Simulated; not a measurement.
# NbAs at 7 levels of theory: results, times and hardware

The system is a crystal of composition NbAs. A run at the G₀W₀@PBE level (4 atoms, 3×3×4 k mesh) needed 9.5 min, on 4 threads of an Intel Xeon at 2.5 GHz (Skylake/Cascade Lake).

Cell: 4 atoms, space group I4_1md, edges of 6.330 Å, angles of 148.4°, 148.4° and 45.4°, 17.39 Å³ per atom. Single points, computed with an electronic-structure code. Settings: no spin polarisation.

| Method | Basis | k mesh | Gap (eV) | Pressure (GPa) | Largest force (eV/Å) | Wall time | Hardware | Notes |
| --- | --- | --- | --- | --- | --- | --- | --- | --- |
| PBE | PAW, 420 eV | 6×6×6 | 0.04 | 3.4 | 0.291 | 3.3 s | 2 threads, Arm Neoverse V2 | also forces and stress |
| r²SCAN | PAW, 500 eV | 8×8×8 | none | 2.0 | 0.281 | 37 s | 1 thread, Arm Neoverse V2 | also forces and stress |
| B3LYP | PAW, 420 eV | 6×6×6 | 0.35 | 6.2 | 0.310 | 2.6 min | 2 threads, Intel Xeon at 2.7 GHz | also forces and stress |
| HSE06 | PAW, 420 eV | 6×6×6 | – | −1.3 | 0.290 | 14 min | 2 threads, Intel Xeon Platinum 8488C (Sapphire Rapids) | also forces, stress, bands on a path and fields on a grid |
| PBE0 | PAW, 420 eV | 6×6×6 | 0.44 | −1.4 | 0.316 | 2.7 min | 2 threads, Arm Neoverse V2 | also forces and stress |
| G₀W₀@PBE | PAW, 500 eV | 3×3×4 | 0.54 | – | – | 9.5 min | 4 threads, Intel Xeon at 2.5 GHz (Skylake/Cascade Lake) | 260 empty bands; screening to 220 eV; contour deformation |

With matching settings and hardware, PBE0 took about 49 times as long as PBE. No ratio to PBE is drawn for the other higher levels, since the runs differ in hardware or settings. From PBE to B3LYP the gap goes from 0.04 to 0.35 eV. The 0.54 eV of G₀W₀@PBE is a quasiparticle gap; its starting point has 0.38 eV.

The starting cell is the same as above. Relaxations of cell and atoms, computed with an electronic-structure code. Settings: an 11×11×11 k mesh; no spin polarisation. Hardware for each run: 2 threads of an Arm Neoverse N1.

| Method | Basis | Relaxed volume (Å³/atom) | Gap (eV) | Wall time |
| --- | --- | --- | --- | --- |
| BLYP | PAW, 420 eV | 18.65 | none | 2.6 min |
| r²SCAN | PAW, 500 eV | 17.59 | none | 5.3 min |

No ratio is drawn from the two times, since the runs differ in settings.

Starting cell: 4 atoms, space group I4_1md, edges of 6.377 Å, angles of 148.5°, 148.5° and 45.1°, 17.60 Å³ per atom. Relaxation of cell and atoms, computed with an electronic-structure code. Settings: plane waves to 420 eV with PAW; a 6×6×6 k mesh; no spin polarisation. HSE06 took 5.4 min on 4 threads of an Arm Neoverse V1. Result: relaxed volume 17.27 Å³/atom, gap 0.13 eV.

The G₀W₀@PBE run was launched with `dft run input.yaml --threads 4 --pin off --max-ram 14336MiB --backend cpu --events-out ev --progress --plain --runs-dir out`.

Times are wall-clock times, each measured once on a shared host, where other jobs can slow it. The times of the program are those of a development build of December 2026. Gaps are read on the k mesh, which can miss the band edges. Results belong to these settings; their convergence is not shown here.
